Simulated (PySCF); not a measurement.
# What ωB97X-D and B3LYP cost for C3H2ClFO

C3H2ClFO (SMILES O=CC(F)=CCl) has 8 atoms, and is taken here as neutral and with spin multiplicity 1. A run at the B3LYP/def2-TZVP level (204 basis functions) finished in 18 s in PySCF, on 1 thread of an Intel Xeon at 2.5 GHz. Every run below took under a minute.

Neighbour distances include: C–Cl 1.70 Å, C–F 1.33 Å, C–O 1.20 Å, C–C 1.34 to 1.48 Å. NMR calculation with field gradients, computed with PySCF 2.14.0 (with in-house routines). Settings: pcSseg-1 (119 functions); density fitting; continuum solvent, chloroform. ωB97X-D took 29 s on 1 thread of an Intel Xeon at 2.5 GHz. Result: mean C shielding 23.9 ppm, mean H shielding 23.21 ppm, HOMO–LUMO gap 9.09 eV.

The geometry is the same as above. Single point, computed with PySCF 2.14.0 (with in-house routines). Settings: def2-TZVP (204 functions); density fitting; continuum solvent, chloroform. B3LYP took 18 s on 1 thread of an Intel Xeon at 2.5 GHz. Result: energy −750.89944 hartree, HOMO–LUMO gap 4.99 eV, dipole 0.99 D.

Each time is the wall time of a single run on a shared host, where other jobs can slow it. The results hold for the settings shown, and need not be converged.
